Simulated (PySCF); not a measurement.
# Timings for Si2H4OBr2: B97-D and PBE0

Si2H4OBr2 (SMILES [SiH3]O[SiH](Br)Br) has 9 atoms, and is taken here as neutral and with spin multiplicity 1. A TDDFT calculation at the PBE0/def2-SVPD level (185 basis functions) took 24 s in PySCF, on 1 thread of an Intel Xeon at 2.6 GHz.

Neighbour distances: Si–Br 2.20 Å, Si–O 1.59 to 1.64 Å, Si–H 1.44 to 1.46 Å. TDDFT calculations with polarisability, run with PySCF 2.14.0 (with in-house routines). Settings: density fitting.
- B97-D (pcSseg-1, 167 functions; 1 singlet and 5 triplets): 12 s on 1 thread of an AMD EPYC 9R45 (Zen 5); lowest singlet excitation 6.28 eV, HOMO–LUMO gap 6.25 eV
- PBE0 (def2-SVPD, 185 functions; 6 singlets and 2 triplets): 24 s on 1 thread of an Intel Xeon at 2.6 GHz; lowest singlet excitation 6.80 eV, HOMO–LUMO gap 8.09 eV

No cost ratio is given, since the runs differ in hardware and settings.

Times are wall-clock times, each measured once on a host shared with other jobs, which makes it rough. The results hold for the settings shown, and need not be converged.
